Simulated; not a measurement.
# What PBE and RPA@PBE cost for C10H8O4W

C10H8O4W has 23 atoms, and is taken here as neutral and with spin multiplicity 1. A run at the RPA@PBE/def2-SVP level (268 basis functions) finished in 31 s, on 4 threads of an Arm Neoverse V2, building on an earlier run. Every run below took under a minute.

Neighbour distances: W–C 1.99 to 2.42 Å, C–O 1.16 to 1.21 Å, C–C 1.42 to 1.51 Å, C–H 1.09 to 1.10 Å. Single points, computed with an electronic-structure code. Settings: no search from other starts; core potential; started from an earlier run. Each one ran with 4 threads of an Arm Neoverse V2.
- PBE-D4 (def2-SVP, 268 functions): 8.5 s; energy −752.74692 hartree, HOMO–LUMO gap 2.93 eV
- r²SCAN-D4 (def2-TZVP, 522 functions): 35 s; energy −753.93759 hartree, HOMO–LUMO gap 3.22 eV
- PBE0-D4 (def2-SVP, 268 functions): 16 s; energy −752.68385 hartree, HOMO–LUMO gap 4.80 eV
- MP2 (def2-SVP, 268 functions; 14 frozen orbitals): 15 s; energy −751.12658 hartree, correlation energy −2.47510 hartree
- RPA@PBE (def2-SVP, 268 functions; 14 frozen orbitals): 31 s; energy −752.10333 hartree, correlation energy −3.61079 hartree

No ratio to PBE-D4/def2-SVP is drawn for the higher levels, because of different settings or a start from an earlier run.

The RPA@PBE/def2-SVP run was launched with `dft run in.yaml --threads 4 --pin off --events-out ev --progress --plain --max-ram 6963MiB`.

Times are wall-clock times, each measured once on a shared host, where other jobs can slow it. The program was a development build of December 2026, and later builds may differ in speed. The results hold for the settings shown, and need not be converged.
